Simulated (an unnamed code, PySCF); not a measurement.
# CH5BBrN at 11 levels of theory: results, times and hardware

CH5BBrN (SMILES CNBBr) has 9 atoms, and is taken here as neutral and with spin multiplicity 1. A run at the CCSD(T)/def2-TZVPP level (211 basis functions) took 94 s in the unnamed code, on 4 threads of an Arm Neoverse V2.

Neighbour distances include: B–Br 1.93 Å, C–N 1.45 Å, B–N 1.38 Å, N–H 1.01 Å. Single points, computed with the unnamed code. Hardware for each run: 4 threads of an Arm Neoverse V2.

| Method | Basis | Energy (hartree) | Correlation energy (hartree) | HOMO–LUMO gap (eV) | Dipole (D) | Wall time | Notes |
| --- | --- | --- | --- | --- | --- | --- | --- |
| PBE-D4 | def2-TZVPP (211 functions) | −2694.44369 | – | 5.52 | 3.05 | 1.9 s | also forces |
| r²SCAN-D4 | def2-TZVPP (211 functions) | −2694.90553 | – | 6.11 | 3.11 | 4.2 s | also forces |
| B3LYP-D4 | def2-TZVPP (211 functions) | −2695.04223 | – | 7.27 | 3.06 | 3.3 s | also forces |
| PBE0-D4 | def2-TZVPP (211 functions) | −2694.55123 | – | 7.72 | – | 2.2 s |  |
| ωB97X-V | def2-TZVPP (211 functions) | −2694.72381 | – | 12.18 | – | 6.0 s |  |
| B2PLYP | def2-TZVPP (211 functions) | −2694.50290 | – | – | – | 4.1 s | 12 frozen orbitals |
| MP2 | def2-QZVPP (410 functions) | −2693.62422 | −1.11478 | – | – | 17 s | 12 frozen orbitals |
| CCSD(T) | def2-TZVPP (211 functions) | −2693.28006 | −0.82567 | – | – | 94 s | 12 frozen orbitals |

At the same numerical settings on the same kind of machine, r²SCAN-D4/def2-TZVPP took about 2.1 times as long as PBE-D4/def2-TZVPP, and B3LYP-D4/def2-TZVPP about 1.7 times. No ratio to PBE-D4/def2-TZVPP is drawn for the other higher levels, since the runs differ in settings.

The geometry is the same as above. Single points with forces, run with PySCF 2.14.0. Hardware for each run: 1 thread of an Intel Xeon at 2.7 GHz.

| Method | Basis | Energy (hartree) | HOMO–LUMO gap (eV) | Dipole (D) |
| --- | --- | --- | --- | --- |
| PBE | aug-cc-pVDZ (150 functions) | −2694.37865 | 5.44 | 3.10 |
| HF | def2-SVP (99 functions) | −2692.00600 | 14.53 | 3.17 |
| PBE0 | def2-SVP (99 functions) | −2694.10230 | 7.88 | 3.16 |

The CCSD(T)/def2-TZVPP run was launched with `dft run in.yaml --threads 4 --pin off --events-out ev --progress --plain --max-ram 10444MiB`.

Times are wall-clock times, each measured once on a shared host, where other jobs can slow it. The times of the unnamed code are those of a development build of December 2026. Unless noted, its times include a search for a lower state from other starts. The results hold for the settings shown, and need not be converged.
